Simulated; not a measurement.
# C3H5Cl3Si: results and run times by method

C3H5Cl3Si (SMILES Cl[Si](Cl)(Cl)C1CC1) has 12 atoms, and is taken here as neutral and with spin multiplicity 1. A run at the r²SCAN-D4/def2-SVP level (139 basis functions) needed 4.5 s, on 2 threads of an Arm Neoverse V1. Every run below took under ten seconds.

Neighbour distances: Si–Cl 2.02 Å, Si–C 1.88 Å, C–C 1.49 to 1.51 Å, C–H 1.08 Å. Single points, computed with an electronic-structure code. Each one ran with 2 threads of an Arm Neoverse V1.
- r²SCAN-D4 (def2-SVP, 139 functions; no search from other starts): 4.5 s; energy −1786.77493 hartree, HOMO–LUMO gap 7.71 eV
- HF (STO-3G, 56 functions): 0.43 s; energy −1764.61958 hartree

No ratio is drawn from the two times, since the runs differ in settings.

The r²SCAN-D4/def2-SVP run was launched with `dft run input.yaml --threads 2 --pin off --max-ram 6090MiB --events-out events.jsonl --progress --plain --runs-dir runs`.

Times are wall-clock times, each measured once on a shared host, where other jobs can slow it. The times of the program are those of a development build of December 2026. Unless noted, its times include a search for a lower state from other starts. Results belong to these settings; their convergence is not shown here.
